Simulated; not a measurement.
# Timings for Si2HOF2: r²SCAN, MP2 and more

Si2HOF2 (SMILES F[SiH](F)O[Si]) has 6 atoms, and is taken here as neutral and with spin multiplicity 2. A run at the MP2/def2-TZVPP level (191 basis functions) finished in 22 s, on 1 thread of an Intel Xeon 6975P-C (Granite Rapids).

Neighbour distances: Si–F 1.61 Å, Si–O 1.63 to 1.69 Å, Si–H 1.47 Å. Single points, run with an electronic-structure code. Settings: unrestricted. Each one ran with 1 thread of an Intel Xeon 6975P-C (Granite Rapids).

| Method | Basis | Energy (hartree) | Correlation energy (hartree) | Dipole (D) | Wall time | Notes |
| --- | --- | --- | --- | --- | --- | --- |
| PBE0 | def2-TZVPD (215 functions) | −854.28252 | – | 1.39 | 47 s | also forces |
| MP2 | def2-TZVPP (191 functions) | −853.43744 | −0.91578 | – | 22 s | 13 frozen orbitals |
| CCSD(T) | def2-SVP (83 functions) | −852.68202 | −0.73726 | – | 19 s | 13 frozen orbitals |

No ratio to PBE0/def2-TZVPD is drawn for MP2/def2-TZVPP or CCSD(T)/def2-SVP, since the runs differ in settings.

Another geometry was used too. Neighbour distances: Si–F 1.59 Å, Si–O 1.58 to 1.66 Å, Si–H 1.44 Å. Single point, run with an electronic-structure code. Settings: def2-SVP (83 functions); unrestricted; no search from other starts. r²SCAN-D4 took 11 s on 1 thread of an Intel Xeon 6975P-C (Granite Rapids). Result: energy −854.05591 hartree.

The MP2/def2-TZVPP run was launched with `dft run input.yaml --threads 1 --pin off --max-ram 2610MiB --events-out events.jsonl --progress --plain --runs-dir runs`.

Times are wall-clock times, each measured once on a host shared with other jobs, which makes it rough. The times of the program are those of a development build of December 2026. Unless noted, its times include a search for a lower state from other starts. Results belong to these settings; their convergence is not shown here.
